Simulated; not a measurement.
# W3O8 at 3 levels of theory: results, times and hardware

The system is a periodic cell of composition W3O8. A run at the r²SCAN level (22 atoms, 4×4×4 k mesh) finished in 5.4 min, on 4 threads of an Intel Xeon at 2.5 GHz (Skylake/Cascade Lake). Every run below took under ten minutes.

Cell: 22 atoms, space group Cm, edges of 7.359, 7.359 and 6.260 Å, angles of 113.1°, 113.1° and 63.4°, 12.23 Å³ per atom. Single points with forces, stress and populations, computed with an electronic-structure code.

| Method | Basis | k mesh | Gap (eV) | Pressure (GPa) | Largest force (eV/Å) | Net moment (μB) | Wall time | Hardware | Notes |
| --- | --- | --- | --- | --- | --- | --- | --- | --- | --- |
| PBE | PAW, 420 eV | 6×6×6 | none | −11.1 | 1.848 | – | 93 s | 4 threads, Intel Xeon at 2.7 GHz | no spin polarisation |
| PBEsol | PAW, 420 eV | 6×6×6 | none | −17.6 | 1.801 | – | 46 s | 4 threads, virtual AMD Turin (Zen 5) | no spin polarisation |
| r²SCAN | PAW, 500 eV | 4×4×4 | none | −16.6 | 1.707 | 3.01 | 5.4 min | 4 threads, Intel Xeon at 2.5 GHz (Skylake/Cascade Lake) | spin-polarised |

No ratio to PBE is drawn for r²SCAN, since the runs differ in hardware and settings. The forces show that the atoms are well away from equilibrium.

The r²SCAN run was launched with `dft run input.yaml --threads 4 --pin off --max-ram 10240MiB --backend cpu --events-out ev --progress --plain --runs-dir out`.

Times are wall-clock times, each measured once on a shared host, where other jobs can slow it. The times of the program are those of a development build of December 2026. Some runs may not have reached the lowest state. Results belong to these settings; their convergence is not shown here.
